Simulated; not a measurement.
# What PBE and PBE0 cost for Al3H2

Al3H2 has 5 atoms, and is taken here with a charge of −1 and with spin multiplicity 3, which need not be its ground state. A run at the PBE0-D4/def2-TZVPD level (147 basis functions) needed 3.7 s, on 4 threads of an Arm Neoverse V1. Every run below took under ten seconds.

Neighbour distances: Al–Al 2.50 to 2.78 Å, Al–H 1.60 Å. Single points, run with an electronic-structure code. Settings: def2-TZVPD (147 functions); unrestricted; no search from other starts. Hardware for each run: 4 threads of an Arm Neoverse V1.

| Method | Energy (hartree) | Wall time | Notes |
| --- | --- | --- | --- |
| PBE-D4 | −728.08214 | 2.4 s | started from an earlier run |
| r²SCAN-D4 | −728.40127 | 6.5 s | started from an earlier run |
| PBE0-D4 | −728.14501 | 3.7 s |  |

No ratio to PBE-D4 is drawn for r²SCAN-D4 or PBE0-D4, because of different settings or a start from an earlier run. The highest filled level lies above zero in at least one run, where the extra charge is then held only by the finite basis.

The PBE0-D4 run was launched with `dft run in.yaml --threads 4 --pin off --events-out ev --progress --plain --max-ram 3916MiB`.

Times are wall-clock times, each measured once on a host shared with other jobs, which makes it rough. The program was a development build of December 2026, and later builds may differ in speed. Results belong to these settings; their convergence is not shown here.
